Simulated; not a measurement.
# The cost of calculations on EuRhIn2

The system is a periodic cell of composition EuRhIn2. A run at the r²SCAN level (24 atoms, 3×3×3 k mesh) needed 1.8 min, on 8 threads of an Intel Xeon Platinum 8259CL (Cascade Lake). Every run below took under five minutes.

Cell: 24 atoms, space group Cmcm, edges of 7.946, 8.268 and 8.268 Å, angles of 103.4°, 90° and 90°, 22.01 Å³ per atom. Single point with forces, stress, populations and fields on a grid, computed with an electronic-structure code. Settings: plane waves to 420 eV with PAW; a 4×4×4 k mesh; spin-polarised. PBEsol took 2.6 min on 8 threads of an Arm Neoverse V2. Result: no gap, pressure 0.0 GPa, largest force 0.012 eV/Å, net moment 40.83 μB.

Another cell: 24 atoms, space group Cmcm, edges of 7.973, 8.414 and 8.414 Å, angles of 103.6°, 90° and 90°, 22.86 Å³ per atom. Single point with forces, stress and populations, run with an electronic-structure code. Settings: plane waves to 500 eV with PAW; a 3×3×3 k mesh; spin-polarised. r²SCAN took 1.8 min on 8 threads of an Intel Xeon Platinum 8259CL (Cascade Lake). Result: no gap, pressure 0.0 GPa, largest force 0.023 eV/Å, net moment 41.59 μB.

The r²SCAN run was launched with `dft run input.yaml --threads 8 --pin off --max-ram 14336MiB --backend cpu --events-out ev --progress --plain --runs-dir out`.

Each time is the wall time of a single run on a shared host, where other jobs can slow it. The times of the program are those of a development build of December 2026. Some runs may not have reached the lowest state. The results hold for the settings shown, and need not be converged.
